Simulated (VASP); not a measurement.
# What PBEsol and HSE06 cost for Ga3Al13P16

The system is a periodic cell of composition Ga3Al13P16. A run at the HSE06 level (64 atoms, 1×1×1 k mesh) needed 6.4 min in VASP, on one NVIDIA H100 GPU and 4 MPI ranks on an AMD EPYC 7R13 (Zen 3).

Cell: 64 atoms, space group P1, edges of 10.931 Å, angles of 90°, 20.41 Å³ per atom. Single points with forces and stress, run with VASP 6.6.1. Settings: no spin polarisation.

| Method | Basis | k mesh | Gap (eV) | Pressure (GPa) | Largest force (eV/Å) | Wall time | Hardware | Notes |
| --- | --- | --- | --- | --- | --- | --- | --- | --- |
| PBEsol | PAW (Al, Ga_d, P), 520 eV | 1×1×1 shifted | 2.02 | 0.0 | 0.030 | 78 min | 1 MPI rank, Intel Xeon Platinum 8259CL (Cascade Lake) | symmetry off; also fields on a grid |
| HSE06 | PAW (Al, Ga_d, P), 400 eV | 1×1×1 | 2.28 | 0.5 | 0.088 | 6.4 min | 1 × NVIDIA H100 + 4 MPI ranks, AMD EPYC 7R13 (Zen 3) | PRECFOCK = Fast |

No cost ratio is given, since the runs differ in hardware and settings. The time of HSE06 includes a first step with PBE, which took 1.7 min. A busy host probably lengthened the run of HSE06.

Each step of the HSE06 run was launched with `mpirun -np 4 vasp_gam > vasp.out`.

Each time is the wall time of a single run on a shared host, where other jobs can slow it. Other jobs may have used the GPU too. Gaps are read on the k mesh, which can miss the band edges. The results hold for the settings shown, and need not be converged.
